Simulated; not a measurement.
# What r²SCAN and CCSD(T) cost for C4H11BN2

C4H11BN2 (SMILES CCB1NCCN1) has 18 atoms, and is taken here as neutral and with spin multiplicity 1. A run at the CCSD(T)/def2-SVP level (153 basis functions) took 47 s, on 4 threads of an Arm Neoverse V1. Every run below took under a minute.

Neighbour distances include: C–N 1.46 Å, C–C 1.53 to 1.54 Å, B–N 1.43 Å, B–C 1.58 Å. Single points, run with an electronic-structure code. Hardware for each run: 4 threads of an Arm Neoverse V1.

| Method | Basis | Energy (hartree) | Correlation energy (hartree) | Wall time | Notes |
| --- | --- | --- | --- | --- | --- |
| MP2 | def2-TZVPP (371 functions) | −292.85362 | −1.20374 | 11 s | 7 frozen orbitals |
| CCSD(T) | def2-SVP (153 functions) | −292.41706 | −1.08730 | 47 s | 7 frozen orbitals |

No ratio is drawn from the two times, since the runs differ in settings.

Another geometry was used too. Neighbour distances include: C–N 1.45 Å, C–C 1.53 to 1.54 Å, B–N 1.40 to 1.41 Å, B–C 1.59 Å. Single point, computed with an electronic-structure code. Settings: def2-SVP (153 functions); no search from other starts. r²SCAN-D4 took 2.3 s on 4 threads of an Arm Neoverse V1. Result: energy −293.08684 hartree.

The CCSD(T)/def2-SVP run was launched with `dft run input.yaml --threads 4 --pin off --max-ram 7830MiB --events-out events.jsonl --progress --plain --runs-dir runs`.

Each time is the wall time of a single run on a host shared with other jobs, which makes it rough. The times of the program are those of a development build of December 2026. Unless noted, its times include a search for a lower state from other starts. Results belong to these settings; their convergence is not shown here.
